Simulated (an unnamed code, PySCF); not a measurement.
# How long does CCSD(T) take for C4H5FN2?

C4H5FN2 (SMILES Cc1cnc(F)[nH]1) has 12 atoms, and is taken here as neutral and with spin multiplicity 1. A run at the CCSD(T)/def2-SVP level (123 basis functions) finished in 39 s in the unnamed code, on 2 threads of an Intel Xeon at 2.7 GHz.

Neighbour distances include: C–F 1.32 Å, C–N 1.29 to 1.39 Å, C–C 1.38 to 1.49 Å, N–H 1.01 Å. Single points, computed with the unnamed code. Each one ran with 2 threads of an Intel Xeon at 2.7 GHz.
- PBE0 (def2-SVPD, 183 functions; also forces): 11 s; energy −364.13436 hartree, HOMO–LUMO gap 6.87 eV, dipole 4.33 D
- MP2 (def2-TZVPP, 287 functions; 7 frozen orbitals): 19 s; energy −364.14112 hartree, correlation energy −1.28895 hartree
- CCSD(T) (def2-SVP, 123 functions; 7 frozen orbitals): 39 s; energy −363.54197 hartree, correlation energy −1.10886 hartree

No ratio to PBE0/def2-SVPD is drawn for MP2/def2-TZVPP or CCSD(T)/def2-SVP, since the runs differ in settings.

Another geometry was used too. Neighbour distances include: C–F 1.32 Å, C–N 1.29 to 1.38 Å, C–C 1.36 to 1.48 Å, N–H 1.01 Å. NMR calculations, run with PySCF 2.14.0 (with in-house routines). Settings: density fitting. Hardware for each run: 1 thread of an Arm Neoverse V2.
- LDA (6-31G, 73 functions; also fields on a grid): mean C shielding 101.1 ppm, mean H shielding 28.56 ppm, HOMO–LUMO gap 5.26 eV
- PBE0 (pcSseg-1, 144 functions; also field gradients): mean C shielding 81.8 ppm, mean H shielding 27.55 ppm, HOMO–LUMO gap 7.31 eV

Neighbour distances include: C–F 1.32 Å, C–N 1.29 to 1.38 Å, C–C 1.36 to 1.48 Å, N–H 1.01 Å. Single point, computed with the unnamed code. Settings: def2-SVP (123 functions); no search from other starts. r²SCAN-D4 took 3.9 s on 2 threads of an Intel Xeon at 2.7 GHz. Result: energy −364.31461 hartree.

The CCSD(T)/def2-SVP run was launched with `dft run input.yaml --threads 2 --pin off --max-ram 4350MiB --events-out events.jsonl --progress --plain --runs-dir runs`.

Times are wall-clock times, each measured once on a host shared with other jobs, which makes it rough. The times of the unnamed code are those of a development build of December 2026. Unless noted, its times include a search for a lower state from other starts. Results belong to these settings; their convergence is not shown here.
